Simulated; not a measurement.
# Ga4F5 at 5 levels of theory: results, times and hardware

Ga4F5 has 9 atoms, and is taken here with a charge of +1 and with spin multiplicity 3, which need not be its ground state. A run at the B2PLYP/def2-TZVP level (347 basis functions) needed 96 s, on 4 threads of an Arm Neoverse N1, building on an earlier run. Every run below took under five minutes.

Neighbour distances: Ga–Ga 2.66 Å, Ga–F 1.72 to 2.20 Å. Single points, computed with an electronic-structure code. Settings: def2-TZVP (347 functions); unrestricted; no search from other starts; started from an earlier run. Hardware for each run: 4 threads of an Arm Neoverse N1.
- PBE-D4: 23 s; energy −8197.25623 hartree
- r²SCAN-D4: 63 s; energy −8198.63792 hartree
- LC-ωPBE: 45 s; energy −8197.56956 hartree
- PBE0-D4: 60 s; energy −8197.39654 hartree
- B2PLYP (41 frozen orbitals): 96 s; energy −8197.17084 hartree

No ratio to PBE-D4 is drawn for the higher levels, because of a start from an earlier run.

The B2PLYP run was launched with `dft run in.yaml --threads 4 --pin off --events-out ev --progress --plain --max-ram 6963MiB`.

Each time is the wall time of a single run on a host shared with other jobs, which makes it rough. The program was a development build of December 2026, and later builds may differ in speed. The results hold for the settings shown, and need not be converged.
